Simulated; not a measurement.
# What HF and r²SCAN cost for C5H3ClO3

C5H3ClO3 (SMILES O=COc1cc(Cl)co1) has 12 atoms, and is taken here as neutral and with spin multiplicity 1. A run at the r²SCAN-D4/def2-SVP level (145 basis functions) needed 2.0 s, on 4 threads of an Arm Neoverse V1. Every run below took under ten seconds.

Neighbour distances: C–Cl 1.70 Å, C–O 1.19 to 1.36 Å, C–C 1.36 to 1.42 Å, C–H 1.07 to 1.10 Å. Single points, computed with an electronic-structure code. Hardware for each run: 4 threads of an Arm Neoverse V1.

| Method | Basis | Energy (hartree) | Wall time | Notes |
| --- | --- | --- | --- | --- |
| r²SCAN-D4 | def2-SVP (145 functions) | −877.47391 | 2.0 s | no search from other starts |
| HF | STO-3G (52 functions) | −864.82383 | 0.22 s |  |

No cost ratio is given, since the runs differ in settings.

The r²SCAN-D4/def2-SVP run was launched with `dft run input.yaml --threads 4 --pin off --max-ram 7830MiB --events-out events.jsonl --progress --plain --runs-dir runs`.

Each time is the wall time of a single run on a host shared with other jobs, which makes it rough. The program was a development build of December 2026, and later builds may differ in speed. Unless noted, its times include a search for a lower state from other starts. The results hold for the settings shown, and need not be converged.
